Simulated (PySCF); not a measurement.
What BHandHLYP and PBE0 cost for C3H4AlF3N2

C3H4AlF3N2 has 13 atoms, and is taken here as neutral and with spin multiplicity 1. An NMR calculation at the PBE0/pcSseg-1 level (180 basis functions) needed 34 s in PySCF, on 1 thread of an Arm Neoverse V2. Every run below took under a minute.

Neighbour distances include: Al–F 1.64 to 1.66 Å, Al–N 1.95 Å, N–N 1.33 Å, C–N 1.32 to 1.33 Å. NMR calculations with field gradients, run with PySCF 2.14.0 (with in-house routines). Settings: density fitting. Each run used 1 thread of an Arm Neoverse V2.

Method     Basis                     Mean C shielding (ppm)  Mean H shielding (ppm)  HOMO–LUMO gap (eV)  Wall time  Notes
BHandHLYP  STO-3G (53 functions)     126.5                   25.31                   8.01                8.9 s      continuum solvent, cyclohexane
PBE0       pcSseg-1 (180 functions)  56.3                    23.45                   7.55                34 s

No cost ratio is given, since the runs differ in settings.

Times are wall-clock times, each measured once on a shared host, where other jobs can slow it. Results belong to these settings; their convergence is not shown here.
